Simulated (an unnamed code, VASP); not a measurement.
# CsRu5 at 2 levels of theory: results, times and hardware

The system is a crystal of composition CsRu5. A relaxation of cell and atoms at the r²SCAN level (6 atoms, 4×4×4 k mesh) needed 90 s in the unnamed code, on 1 thread of an Intel Xeon Platinum 8259CL (Cascade Lake).

Starting cell: 6 atoms, space group P6/mmm, edges of 5.568, 5.568 and 4.406 Å, angles of 90°, 90° and 120°, 19.72 Å³ per atom. Relaxation of cell and atoms, computed with the unnamed code. Settings: plane waves to 500 eV with PAW; a 4×4×4 k mesh; no spin polarisation. r²SCAN took 90 s on 1 thread of an Intel Xeon Platinum 8259CL (Cascade Lake). Result: relaxed volume 17.61 Å³/atom, no gap.

The starting cell is the same as at the start above. Relaxation of cell and atoms, computed with VASP 6.6.1. Settings: plane waves to 500 eV with PAW (Cs_sv, Ru_pv); a 4×4×4 k mesh; no spin polarisation; revPBE with 1 MPI rank on an Intel Xeon Platinum 8375C (Ice Lake). Result: relaxed volume 18.30 Å³/atom, no gap.

The r²SCAN run was launched with `dft run input.yaml --threads 1 --pin off --max-ram 2560MiB --backend cpu --events-out ev --progress --plain --runs-dir out`.

Times are wall-clock times, each measured once on a host shared with other jobs, which makes it rough. The unnamed code was a development build of December 2026, and later builds may differ in speed. The results hold for the settings shown, and need not be converged.
